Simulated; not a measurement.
TiH4O4: results and run times by method

TiH4O4 has 9 atoms, and is taken here with a charge of −1 and with spin multiplicity 2. A run at the PBE0-D4/def2-TZVPD level (244 basis functions) took 21 s, on 4 threads of an Arm Neoverse V2, building on an earlier run.

Neighbour distances: Ti–O 1.81 Å, O–H 0.97 Å. Single points, run with an electronic-structure code. Settings: def2-TZVPD (244 functions); unrestricted; no search from other starts; started from an earlier run. Each run used 4 threads of an Arm Neoverse V2.

Method     Energy (hartree)  Wall time
PBE-D4     −1152.61927       7.0 s
r²SCAN-D4  −1152.96386       30 s
PBE0-D4    −1152.60157       21 s

No ratio to PBE-D4 is drawn for r²SCAN-D4 or PBE0-D4, because of a start from an earlier run. The highest filled level lies above zero in at least one run, where the extra charge is then held only by the finite basis.

The PBE0-D4 run was launched with:
    dft run in.yaml --threads 4 --pin off --events-out ev --progress --plain --max-ram 3916MiB

Times are wall-clock times, each measured once on a host shared with other jobs, which makes it rough. The program was a development build of December 2026, and later builds may differ in speed. The results hold for the settings shown, and need not be converged.
